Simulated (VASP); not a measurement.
# How long does r²SCAN take for Os?

The system is a crystal of composition Os. A run at the r²SCAN level (4 atoms, 6×6×4 k mesh) needed 4.1 min in VASP, with 1 MPI rank on an Intel Xeon Platinum 8259CL (Cascade Lake).

Cell: 4 atoms, space group Cmce, edges of 5.059, 5.059 and 4.026 Å, angles of 90°, 90° and 145°, 14.77 Å³ per atom. Single points with forces and stress, run with VASP 6.6.1. Settings: a 6×6×4 k mesh; no spin polarisation.
- PBE (plane waves to 520 eV with PAW (Os)): 37 s with 1 MPI rank on an AMD EPYC 9R45 (Zen 5); no gap, pressure 195.8 GPa, largest force 22.912 eV/Å
- PBEsol (plane waves to 500 eV with PAW (Os_sv_GW)): 2.4 min with 1 MPI rank on an AMD EPYC 7R43 (Zen 3); no gap, pressure 204.6 GPa, largest force 25.286 eV/Å
- r²SCAN (plane waves to 520 eV with PAW (Os)): 4.1 min with 1 MPI rank on an Intel Xeon Platinum 8259CL (Cascade Lake); no gap, pressure 187.8 GPa, largest force 21.955 eV/Å

No ratio to PBE is drawn for r²SCAN, since the runs differ in hardware. The forces show that the atoms are well away from equilibrium. The time of r²SCAN includes a first step with PBE, which took 56 s.

Each step of the r²SCAN run was launched with `mpirun -np 1 vasp_std > vasp.out`.

Times are wall-clock times, each measured once on a host shared with other jobs, which makes it rough. The results hold for the settings shown, and need not be converged.
